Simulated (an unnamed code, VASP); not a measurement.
# The cost of calculations on TiTl

The system is a crystal of composition TiTl. A relaxation of cell and atoms at the r²SCAN level (2 atoms, 6×6×6 k mesh) finished in 2.3 min in VASP, with 1 MPI rank on an Intel Xeon.

Starting cell: 2 atoms, space group Fm-3m, edges of 4.027 Å, angles of 60°, 23.09 Å³ per atom. Relaxation of cell and atoms, computed with VASP 6.6.1. Settings: plane waves to 550 eV with PAW (Ti_sv, Tl_d); a 6×6×6 k mesh; no spin polarisation. r²SCAN took 2.3 min with 1 MPI rank on an Intel Xeon. Result: relaxed volume 22.30 Å³/atom, no gap.

The time of r²SCAN includes a first relaxation with PBE, which took 21 s.

Starting cell: 2 atoms, space group Fm-3m, edges of 3.875 Å, angles of 60°, 20.57 Å³ per atom. Relaxation of cell and atoms, run with the unnamed code. Settings: plane waves to 420 eV with PAW; a 6×6×6 k mesh; no spin polarisation; PBE. Result: relaxed volume 22.81 Å³/atom, no gap.

Each step of the r²SCAN run was launched with `mpirun -np 1 vasp_std > vasp.out`.

Each time is the wall time of a single run on a host shared with other jobs, which makes it rough. The results hold for the settings shown, and need not be converged.
